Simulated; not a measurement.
# Al4Sb5H16 at 2 levels of theory: results, times and hardware

Al4Sb5H16 has 25 atoms, and is taken here as neutral and with spin multiplicity 2. A run at the PBE0-D4/def2-SVP level (282 basis functions) took 57 s, on 4 threads of an Arm Neoverse V1.

Neighbour distances: Al–Sb 2.70 to 2.75 Å, Sb–H 1.71 Å, Al–H 1.59 Å. Single points, computed with an electronic-structure code. Settings: def2-SVP (282 functions); unrestricted; no search from other starts; core potential. Each run used 4 threads of an Arm Neoverse V1.

| Method | Energy (hartree) | Wall time | Notes |
| --- | --- | --- | --- |
| PBE-D4 | −2179.67724 | 30 s | started from an earlier run |
| PBE0-D4 | −2179.85408 | 57 s |  |

No cost ratio is given, since the runs differ in settings.

The PBE0-D4 run was launched with `dft run in.yaml --threads 4 --pin off --events-out ev --progress --plain --max-ram 6963MiB`.

Each time is the wall time of a single run on a shared host, where other jobs can slow it. The program was a development build of December 2026, and later builds may differ in speed. The results hold for the settings shown, and need not be converged.
